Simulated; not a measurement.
# C6H9ClSi at 2 levels of theory: results, times and hardware

C6H9ClSi (SMILES ClC1=CC2CCC1[SiH2]2) has 17 atoms, and is taken here as neutral and with spin multiplicity 1. A run at the r²SCAN-D4/def2-SVP level (165 basis functions) finished in 3.3 s, on 4 threads of an Arm Neoverse V1.

Neighbour distances include: C–Cl 1.72 Å, Si–C 1.92 Å, C–C 1.33 to 1.54 Å, Si–H 1.46 Å. Single points, run with an electronic-structure code. Hardware for each run: 4 threads of an Arm Neoverse V1.

| Method | Basis | Energy (hartree) | Wall time | Notes |
| --- | --- | --- | --- | --- |
| r²SCAN-D4 | def2-SVP (165 functions) | −983.11709 | 3.3 s | no search from other starts |
| HF | STO-3G (57 functions) | −969.86164 | 0.30 s |  |

No cost ratio is given, since the runs differ in settings.

The r²SCAN-D4/def2-SVP run was launched with `dft run input.yaml --threads 4 --pin off --max-ram 7830MiB --events-out events.jsonl --progress --plain --runs-dir runs`.

Each time is the wall time of a single run on a shared host, where other jobs can slow it. The program was a development build of December 2026, and later builds may differ in speed. Unless noted, its times include a search for a lower state from other starts. The results hold for the settings shown, and need not be converged.
